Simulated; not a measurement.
# The cost of calculations on BGeSiH2F

BGeSiH2F (SMILES B[Si]#[Ge][F]) has 6 atoms, and is taken here as neutral and with spin multiplicity 1. A run at the r²SCAN-D4/def2-SVP level (88 basis functions) finished in 0.91 s, on 2 threads of an Intel Xeon Platinum 8488C (Sapphire Rapids). Every run below took under ten seconds.

Neighbour distances: Ge–Si 2.35 Å, Ge–F 1.87 Å, B–Si 1.88 Å, B–H 1.17 to 1.18 Å. Single points, computed with an electronic-structure code. Hardware for each run: 2 threads of an Intel Xeon Platinum 8488C (Sapphire Rapids).

| Method | Basis | Energy (hartree) | Wall time | Notes |
| --- | --- | --- | --- | --- |
| r²SCAN-D4 | def2-SVP (88 functions) | −2491.77462 | 0.91 s | no search from other starts |
| HF | STO-3G (39 functions) | −2460.76660 | 0.18 s |  |

No ratio is drawn from the two times, since the runs differ in settings.

The r²SCAN-D4/def2-SVP run was launched with `dft run input.yaml --threads 2 --pin off --max-ram 4350MiB --events-out events.jsonl --progress --plain --runs-dir runs`.

Times are wall-clock times, each measured once on a shared host, where other jobs can slow it. The program was a development build of December 2026, and later builds may differ in speed. Unless noted, its times include a search for a lower state from other starts. Results belong to these settings; their convergence is not shown here.
